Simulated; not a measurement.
The cost of calculations on AlSi8PH16

AlSi8PH16 has 26 atoms, and is taken here as neutral and with spin multiplicity 3, which need not be its ground state. A run at the PBE0-D4/def2-TZVP level (466 basis functions) needed 9.5 s, on one NVIDIA H100 GPU and 2 threads of an AMD EPYC 7R13 (Zen 3).

Neighbour distances include: Si–P 2.31 Å, Si–Si 2.35 to 2.36 Å, Al–Si 2.48 to 2.49 Å, P–H 1.43 Å. Single points, computed with an electronic-structure code. Settings: unrestricted. Each run used one NVIDIA H100 GPU and 2 threads of an AMD EPYC 7R13 (Zen 3).

Method   Basis                      Energy (hartree)  Wall time  Notes
PBE-D4   def2-TZVP (466 functions)  −2907.88876       7.0 s      no search from other starts; density fitting; started from an earlier run
PBE0-D4  def2-TZVP (466 functions)  −2908.16283       9.5 s      no search from other starts; density fitting
B2PLYP   6-31G (162 functions)      −2907.29472       17 s       50 frozen orbitals; also forces

No ratio to PBE-D4/def2-TZVP is drawn for PBE0-D4/def2-TZVP or B2PLYP/6-31G, since the runs differ in settings.

The PBE0-D4/def2-TZVP run was launched with:
    dft run in.yaml --threads 2 --pin off --events-out ev --progress --plain --max-ram 32768MiB --backend cuda --devices 0, --max-vram 18GiB

Each time is the wall time of a single run on a host shared with other jobs, which makes it rough. Other jobs may have used the GPU too. The program was a development build of December 2026, and later builds may differ in speed. Unless noted, its times include a search for a lower state from other starts. Results belong to these settings; their convergence is not shown here.
